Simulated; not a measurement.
# LiZnSiO: results and run times by method

LiZnSiO (SMILES O=[Si]1[Li-][Zn]1) has 4 atoms, and is taken here with a charge of −1 and with spin multiplicity 1. A run at the r²SCAN-D4/def2-SVPD level (93 basis functions) finished in 3.6 s, on 1 thread of an Arm Neoverse V1. Every run below took under ten seconds.

Neighbour distances: Zn–Si 2.52 Å, Li–Zn 2.66 Å, Si–O 1.57 Å, Li–Si 2.49 Å. Single points, run with an electronic-structure code. Hardware for each run: 1 thread of an Arm Neoverse V1.

| Method | Basis | Energy (hartree) | Wall time | Notes |
| --- | --- | --- | --- | --- |
| r²SCAN-D4 | def2-SVPD (93 functions) | −2151.16977 | 3.6 s | no search from other starts |
| HF | STO-3G (37 functions) | −2123.89475 | 1.6 s |  |

No cost ratio is given, since the runs differ in settings.

The r²SCAN-D4/def2-SVPD run was launched with `dft run input.yaml --threads 1 --pin off --max-ram 2610MiB --events-out events.jsonl --progress --plain --runs-dir runs`.

Each time is the wall time of a single run on a shared host, where other jobs can slow it. The times of the program are those of a development build of December 2026. Unless noted, its times include a search for a lower state from other starts. The results hold for the settings shown, and need not be converged.
